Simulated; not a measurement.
How long does BHLYP take for BPH4ClF?

BPH4ClF has 8 atoms, and is taken here as neutral and with spin multiplicity 1. A geometry optimisation at the BHLYP-D4/6-31G* level (76 basis functions) finished in 53 s, on 2 threads of an Arm Neoverse V1.

Neighbour distances at the start: B–Cl 1.82 Å, B–F 1.30 Å, P–H 1.41 Å, B–H 1.18 Å. No bond of normal length joins BHClF and PH3, which come within 2.52 Å. Geometry optimisation, computed with an electronic-structure code. Settings: 6-31G* (76 functions). BHLYP-D4 took 53 s on 2 threads of an Arm Neoverse V1. Result: energy −928.63589 hartree, dipole 1.04 D.

Neighbour distances at the start: B–Cl 1.77 Å, B–F 1.30 Å, P–H 1.40 to 1.41 Å, B–H 1.18 Å. No bond of normal length joins BHClF and PH3, which come within 1.88 Å. Geometry optimisation, run with an electronic-structure code. Settings: def2-mTZVP (94 functions). HF took 38 s on 2 threads of an Arm Neoverse N1. Result: energy −926.82637 hartree, dipole 1.29 D.

The BHLYP-D4/6-31G* run was launched with:
    dft run input.yaml --threads 2 --pin off --max-ram 3072MiB --backend cpu --events-out ev --progress --plain --runs-dir out

Times are wall-clock times, each measured once on a host shared with other jobs, which makes it rough. The program was a development build of December 2026, and later builds may differ in speed. Unless noted, its times include a search for a lower state from other starts. Results belong to these settings; their convergence is not shown here.
